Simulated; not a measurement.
# How long does CCSD(T) take for MoS3?

MoS3 has 4 atoms, and is taken here with a charge of −1 and with spin multiplicity 2. A run at the CCSD(T)/def2-SVPD level (115 basis functions) finished in 29 s, on 4 threads of an Arm Neoverse V2, building on an earlier run. Every run below took under a minute.

Neighbour distances: Mo–S 2.16 Å. Single points, run with an electronic-structure code. Settings: unrestricted; no search from other starts. Each run used 4 threads of an Arm Neoverse V2.

| Method | Basis | Energy (hartree) | Correlation energy (hartree) | Wall time | Notes |
| --- | --- | --- | --- | --- | --- |
| PBE-D4 | def2-TZVPD (178 functions) | −1262.59201 | – | 3.4 s | core potential; started from an earlier run |
| r²SCAN-D4 | def2-TZVPD (178 functions) | −1263.01718 | – | 8.0 s | core potential; started from an earlier run |
| HF | STO-3G (54 functions) | −5115.50767 | – | 0.55 s |  |
| PBE0-D4 | def2-TZVPD (178 functions) | −1262.61919 | – | 4.9 s | core potential; started from an earlier run |
| ωB97M-V | def2-TZVPD (178 functions) | −1262.87249 | – | 15 s | core potential; started from an earlier run |
| ωB97X-V | def2-TZVPD (178 functions) | −1262.78875 | – | 13 s | core potential; started from an earlier run |
| B2PLYP | def2-TZVPD (178 functions) | −1262.56729 | – | 8.0 s | 15 frozen orbitals; core potential; started from an earlier run |
| MP2 | def2-TZVPD (178 functions) | −1261.27719 | −0.95123 | 3.3 s | 15 frozen orbitals; core potential; started from an earlier run |
| RPA@PBE | def2-TZVPD (178 functions) | −1261.71399 | −1.47258 | 5.5 s | 15 frozen orbitals; core potential; started from an earlier run |
| CCSD(T) | def2-SVPD (115 functions) | −1260.74747 | −0.84128 | 29 s | 15 frozen orbitals; core potential; started from an earlier run |

No ratio to PBE-D4/def2-TZVPD is drawn for the higher levels, because of different settings or a start from an earlier run. The highest filled level lies above zero in at least one run, where the extra charge is then held only by the finite basis. ⟨S²⟩ of the unrestricted determinant reaches 2.23, against 0.75 for a pure spin state. The T1 diagnostic reaches 0.059, so coupled cluster is less dependable here than usual.

The CCSD(T)/def2-SVPD run was launched with `dft run in.yaml --threads 4 --pin off --events-out ev --progress --plain --max-ram 3916MiB`.

Each time is the wall time of a single run on a host shared with other jobs, which makes it rough. The times of the program are those of a development build of December 2026. Results belong to these settings; their convergence is not shown here.
